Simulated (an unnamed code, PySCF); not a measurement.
# The cost of calculations on BNH2BrCl

BNH2BrCl has 6 atoms, and is taken here as neutral and with spin multiplicity 1. A run at the CCSD(T)/def2-TZVPP level (180 basis functions) finished in 18 s in the unnamed code, on 4 threads of an Arm Neoverse V1.

Neighbour distances: B–Cl 1.66 Å, B–N 1.29 Å, Br–H 1.72 Å, N–H 1.00 to 1.26 Å. The geometry comes from a search for a transition state. Single points, computed with the unnamed code. Hardware for each run: 4 threads of an Arm Neoverse V1.

| Method | Basis | Energy (hartree) | Correlation energy (hartree) | HOMO–LUMO gap (eV) | Wall time | Notes |
| --- | --- | --- | --- | --- | --- | --- |
| BLYP-D4 | def2-TZVPP (180 functions) | −3115.24796 | – | – | 1.5 s |  |
| PBE-D4 | def2-TZVPP (180 functions) | −3114.56561 | – | – | 1.4 s |  |
| B97M-V | def2-TZVPP (180 functions) | −3114.65583 | – | – | 5.5 s |  |
| r²SCAN-D4 | def2-TZVPP (180 functions) | −3115.14814 | – | – | 2.9 s |  |
| HF | STO-3G (39 functions) | −3078.46436 | – | – | 0.15 s |  |
| B3LYP-D4 | def2-TZVPP (180 functions) | −3115.29411 | – | – | 1.8 s |  |
| PBE0-D4 | def2-TZVPP (180 functions) | −3114.69184 | – | 5.21 | 2.0 s |  |
| ωB97M-V | def2-TZVPP (180 functions) | −3115.03677 | – | – | 6.0 s |  |
| B2PLYP | def2-TZVPP (180 functions) | −3114.65543 | – | – | 3.2 s | 16 frozen orbitals |
| MP2 | def2-QZVPP (333 functions) | −3113.48341 | −1.14120 | – | 10 s | 16 frozen orbitals |
| RPA@PBE | def2-TZVPP (180 functions) | −3113.44658 | −1.22204 | – | 2.8 s | 16 frozen orbitals |
| CCSD(T) | def2-TZVPP (180 functions) | −3113.11788 | −0.84129 | – | 18 s | 16 frozen orbitals |

With matching settings and hardware, B2PLYP/def2-TZVPP took about 2.4 times as long as PBE-D4/def2-TZVPP, RPA@PBE/def2-TZVPP about 2.0 times and CCSD(T)/def2-TZVPP about 13 times. No ratio to PBE-D4/def2-TZVPP is drawn for MP2/def2-QZVPP, since the runs differ in settings.

Another geometry was used too. Neighbour distances: B–Br 1.93 Å, B–Cl 1.76 Å, B–N 1.38 Å, N–H 1.01 Å. Single points, computed with PySCF 2.14.0. Each run used 1 thread of an Intel Xeon at 2.5 GHz (Skylake/Cascade Lake).

| Method | Basis | Energy (hartree) | Correlation energy (hartree) | HOMO–LUMO gap (eV) | Dipole (D) | Notes |
| --- | --- | --- | --- | --- | --- | --- |
| BP86 | 6-311G** (118 functions) | −3115.60492 | – | 6.12 | 3.14 | also forces |
| HF | def2-SVP (88 functions) | −3111.83249 | – | 15.40 | 3.03 | also forces |
| PBE0 | def2-SVP (88 functions) | −3114.23528 | – | 8.48 | 3.02 | also forces |
| CCSD(T) | cc-pVDZ (83 functions) | −3112.89271 | −0.56137 | – | – | 16 frozen orbitals |

The CCSD(T)/def2-TZVPP run was launched with `dft run in.yaml --threads 4 --pin off --events-out ev --progress --plain --max-ram 9574MiB`.

Each time is the wall time of a single run on a shared host, where other jobs can slow it. The times of the unnamed code are those of a development build of December 2026. Unless noted, its times include a search for a lower state from other starts. Results belong to these settings; their convergence is not shown here.
